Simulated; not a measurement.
# What PBE and CCSD(T) cost for CH5NaSi

CH5NaSi has 8 atoms, and is taken here as neutral and with spin multiplicity 1. A run at the CCSD(T)/def2-TZVPP level (175 basis functions) needed 40 s, on 2 threads of an Arm Neoverse V2. Every run below took under a minute.

Neighbour distances include: Na–Si 2.72 Å, Si–C 1.98 Å, Na–C 2.76 Å, Si–H 1.58 Å. Single points, computed with an electronic-structure code. Settings: def2-TZVPP (175 functions). Each one ran with 2 threads of an Arm Neoverse V2.
- PBE-D4: 2.6 s; energy −492.57236 hartree
- r²SCAN-D4: 5.5 s; energy −492.81276 hartree
- B3LYP-D4: 3.4 s; energy −492.94702 hartree
- PBE0-D4: 2.9 s; energy −492.62316 hartree, HOMO–LUMO gap 3.03 eV
- ωB97M-V: 11 s; energy −492.82523 hartree
- CCSD(T) (7 frozen orbitals): 40 s; energy −492.10601 hartree, correlation energy −0.55345 hartree

At the same numerical settings on the same kind of machine, r²SCAN-D4 took about 2.2 times as long as PBE-D4, ωB97M-V about 4.1 times and CCSD(T) about 16 times.

The CCSD(T) run was launched with `dft run in.yaml --threads 2 --pin off --events-out ev --progress --plain --max-ram 4352MiB`.

Times are wall-clock times, each measured once on a shared host, where other jobs can slow it. The times of the program are those of a development build of December 2026. Unless noted, its times include a search for a lower state from other starts. Results belong to these settings; their convergence is not shown here.
